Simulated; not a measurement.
# What HF and r²SCAN cost for C6H6BN

C6H6BN (SMILES C#CC1=C(N)C=CB1) has 14 atoms, and is taken here as neutral and with spin multiplicity 1. A run at the r²SCAN-D4/def2-SVP level (142 basis functions) finished in 3.3 s, on 2 threads of an Intel Xeon Platinum 8259CL (Cascade Lake). Every run below took under ten seconds.

Neighbour distances include: C–N 1.35 Å, C–C 1.20 to 1.48 Å, B–C 1.53 to 1.60 Å, N–H 1.00 to 1.01 Å. Single points, run with an electronic-structure code. Each one ran with 2 threads of an Intel Xeon Platinum 8259CL (Cascade Lake).

| Method | Basis | Energy (hartree) | HOMO–LUMO gap (eV) | Wall time | Notes |
| --- | --- | --- | --- | --- | --- |
| r²SCAN-D4 | def2-SVP (142 functions) | −311.33030 | 1.49 | 3.3 s | no search from other starts |
| HF | STO-3G (46 functions) | −305.88158 | – | 0.48 s |  |

No ratio is drawn from the two times, since the runs differ in settings.

The r²SCAN-D4/def2-SVP run was launched with `dft run input.yaml --threads 2 --pin off --max-ram 5220MiB --events-out events.jsonl --progress --plain --runs-dir runs`.

Each time is the wall time of a single run on a host shared with other jobs, which makes it rough. The times of the program are those of a development build of December 2026. Unless noted, its times include a search for a lower state from other starts. Results belong to these settings; their convergence is not shown here.
